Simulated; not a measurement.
# What r²SCAN and CCSD(T) cost for C5H5FN2

C5H5FN2 (SMILES Cc1ccnc(F)n1) has 13 atoms, and is taken here as neutral and with spin multiplicity 1. A run at the CCSD(T)/def2-SVP level (137 basis functions) needed 51 s, on 2 threads of an Arm Neoverse V2. Every run below took under a minute.

Neighbour distances: C–F 1.33 Å, C–N 1.33 to 1.35 Å, C–C 1.40 to 1.50 Å, C–H 1.10 to 1.11 Å. Single points, run with an electronic-structure code. Each run used 2 threads of an Arm Neoverse V2.
- MP2 (def2-TZVPP, 318 functions; 8 frozen orbitals): 15 s; energy −402.17310 hartree, correlation energy −1.42493 hartree
- CCSD(T) (def2-SVP, 137 functions; 8 frozen orbitals): 51 s; energy −401.51973 hartree, correlation energy −1.23416 hartree

No ratio is drawn from the two times, since the runs differ in settings.

Another geometry was used too. Neighbour distances: C–F 1.33 Å, C–N 1.31 to 1.33 Å, C–C 1.38 to 1.49 Å, C–H 1.08 to 1.09 Å. Single point, computed with an electronic-structure code. Settings: def2-SVP (137 functions); no search from other starts. r²SCAN-D4 took 3.0 s on 2 threads of an Arm Neoverse V2. Result: energy −402.38163 hartree, HOMO–LUMO gap 4.28 eV.

The CCSD(T)/def2-SVP run was launched with `dft run input.yaml --threads 2 --pin off --max-ram 5220MiB --events-out events.jsonl --progress --plain --runs-dir runs`.

Each time is the wall time of a single run on a shared host, where other jobs can slow it. The program was a development build of December 2026, and later builds may differ in speed. Unless noted, its times include a search for a lower state from other starts. The results hold for the settings shown, and need not be converged.
